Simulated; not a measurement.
# What HF and r²SCAN cost for CH4CuOSi

CH4CuOSi has 8 atoms, and is taken here as neutral and with spin multiplicity 2. A run at the r²SCAN-D4/def2-SVP level (97 basis functions) took 6.9 s, on 2 threads of an Arm Neoverse V1. Every run below took under a minute.

Neighbour distances include: Cu–C 2.05 Å, Si–O 1.51 Å, Si–C 1.90 Å, Cu–H 1.57 Å. Single points, computed with an electronic-structure code. Settings: unrestricted. Each one ran with 2 threads of an Arm Neoverse V1.

| Method | Basis | Energy (hartree) | Wall time | Notes |
| --- | --- | --- | --- | --- |
| r²SCAN-D4 | def2-SVP (97 functions) | −2045.15595 | 6.9 s | no search from other starts |
| HF | STO-3G (41 functions) | −2019.58002 | 13 s |  |

No ratio is drawn from the two times, since the runs differ in settings. ⟨S²⟩ of the unrestricted determinant reaches 2.29, against 0.75 for a pure spin state.

The r²SCAN-D4/def2-SVP run was launched with `dft run input.yaml --threads 2 --pin off --max-ram 4350MiB --events-out events.jsonl --progress --plain --runs-dir runs`.

Times are wall-clock times, each measured once on a shared host, where other jobs can slow it. The times of the program are those of a development build of December 2026. Unless noted, its times include a search for a lower state from other starts. Results belong to these settings; their convergence is not shown here.
